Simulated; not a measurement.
# Timings for GeSiH4S: B97M-V and ωB97M-V

GeSiH4S (SMILES [SiH2]1[S][GeH2]1) has 7 atoms, and is taken here as neutral and with spin multiplicity 3, which need not be its ground state. A run at the ωB97M-V/cc-pVDZ level (83 basis functions) took 2.0 min, on 2 threads of an Arm Neoverse V1. Every run below took under five minutes.

Neighbour distances include: Ge–S 2.28 Å, Ge–Si 2.29 Å, Si–S 2.13 Å, Ge–H 1.53 Å. Single points with forces, computed with an electronic-structure code. Settings: unrestricted. Hardware for each run: 2 threads of an Arm Neoverse V1.
- B97M-V (cc-pVTZ, 167 functions): 56 s; energy −2766.45538 hartree, dipole 0.33 D
- ωB97M-V (cc-pVDZ, 83 functions): 2.0 min; energy −2766.73239 hartree, dipole 0.71 D

No ratio is drawn from the two times, since the runs differ in settings.

The ωB97M-V/cc-pVDZ run was launched with `dft run in.yaml --threads 2 --pin off --events-out ev --progress --plain --max-ram 4352MiB`.

Each time is the wall time of a single run on a host shared with other jobs, which makes it rough. The program was a development build of December 2026, and later builds may differ in speed. Unless noted, its times include a search for a lower state from other starts. The results hold for the settings shown, and need not be converged.
